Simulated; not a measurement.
# How long does CCSD(T) take for CH3O2Si?

CH3O2Si has 7 atoms, and is taken here with a charge of +1 and with spin multiplicity 1. A run at the CCSD(T)/def2-TZVPP level (177 basis functions) finished in 7.0 min, on 2 threads of an Intel Xeon at 2.5 GHz. Every run below took under ten minutes.

Neighbour distances include: Si–O 1.54 to 1.55 Å, Si–C 1.75 Å, C–O 1.55 Å, O–H 1.02 Å. The geometry need not be a minimum. Single points with forces, computed with an electronic-structure code. Settings: def2-TZVPP (177 functions). Each one ran with 2 threads of an Intel Xeon at 2.5 GHz.

| Method | Energy (hartree) | Correlation energy (hartree) | HOMO–LUMO gap (eV) | Wall time | Notes |
| --- | --- | --- | --- | --- | --- |
| PBE-D4 | −479.27626 | – | – | 4.1 s |  |
| r²SCAN-D4 | −479.50469 | – | – | 6.5 s |  |
| PBE0-D4 | −479.29635 | – | 5.90 | 6.5 s |  |
| ωB97M-V | −479.54822 | – | – | 16 s |  |
| CCSD(T) | −478.83661 | −0.77638 | – | 7.0 min | 8 frozen orbitals |

At the same numerical settings on the same kind of machine, r²SCAN-D4 took about 1.6 times as long as PBE-D4, ωB97M-V about 3.8 times and CCSD(T) about 100 times.

The CCSD(T) run was launched with `dft run in.yaml --threads 2 --pin off --events-out ev --progress --plain --max-ram 3481MiB`.

Times are wall-clock times, each measured once on a shared host, where other jobs can slow it. The program was a development build of December 2026, and later builds may differ in speed. Unless noted, its times include a search for a lower state from other starts. Results belong to these settings; their convergence is not shown here.
